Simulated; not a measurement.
# NbW31Se64 at 3 levels of theory: results, times and hardware

The system is a supercell of composition NbW31Se64 with a charge of −1 per cell. A run at the HSE06 level (96 atoms, 1×1×1 shifted k mesh) finished in 62 s, on one NVIDIA H100 GPU and 4 threads of an AMD EPYC 7R13 (Zen 3), building on an earlier run. Every run below took under five minutes.

Cell: 96 atoms, edges of 13.000, 13.000 and 12.826 Å, angles of 90°, 90° and 120°, 19.55 Å³ per atom. Single points with forces, run with an electronic-structure code. Settings: no spin polarisation. Each run used one NVIDIA H100 GPU and 4 threads of an AMD EPYC 7R13 (Zen 3).
- PBE (plane waves to 420 eV with PAW (an earlier set); 2×2×2 shifted mesh; started from an earlier run; also populations and analysis of states): 31 s; gap 1.11 eV, largest force 0.053 eV/Å
- r²SCAN (plane waves to 500 eV with PAW (an earlier set); 1×1×1 shifted mesh): 8.5 s; gap 1.31 eV, largest force 0.393 eV/Å
- HSE06 (plane waves to 420 eV with PAW (an earlier set); 1×1×1 shifted mesh; started from an earlier run; also populations and analysis of states): 62 s; gap 1.66 eV, largest force 0.578 eV/Å

No ratio to PBE is drawn for r²SCAN or HSE06, since the runs differ in settings.

Times are wall-clock times, each measured once on a shared host, where other jobs can slow it. Other jobs may have used the GPU too. The times of the program are those of a development build of December 2026. Gaps lie between the cell's highest filled and lowest empty level on the k mesh. The results hold for the settings shown, and need not be converged.
